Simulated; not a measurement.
# How long does r²SCAN take for Si3H4?

Si3H4 (SMILES [SiH2]=[Si][SiH2+]) has 7 atoms, and is taken here with a charge of +1 and with spin multiplicity 2. A run at the r²SCAN-D4/def2-SVP level (74 basis functions) finished in 5.7 s, on 1 thread of an Intel Xeon Platinum 8375C (Ice Lake). Every run below took under ten seconds.

Neighbour distances: Si–Si 2.28 Å, Si–H 1.47 Å. Single points, run with an electronic-structure code. Settings: unrestricted. Each run used 1 thread of an Intel Xeon Platinum 8375C (Ice Lake).
- r²SCAN-D4 (def2-SVP, 74 functions; no search from other starts): 5.7 s; energy −870.10984 hartree
- HF (STO-3G, 31 functions): 0.46 s; energy −858.83138 hartree

No cost ratio is given, since the runs differ in settings.

The r²SCAN-D4/def2-SVP run was launched with `dft run input.yaml --threads 1 --pin off --max-ram 2610MiB --events-out events.jsonl --progress --plain --runs-dir runs`.

Times are wall-clock times, each measured once on a host shared with other jobs, which makes it rough. The times of the program are those of a development build of December 2026. Unless noted, its times include a search for a lower state from other starts. The results hold for the settings shown, and need not be converged.
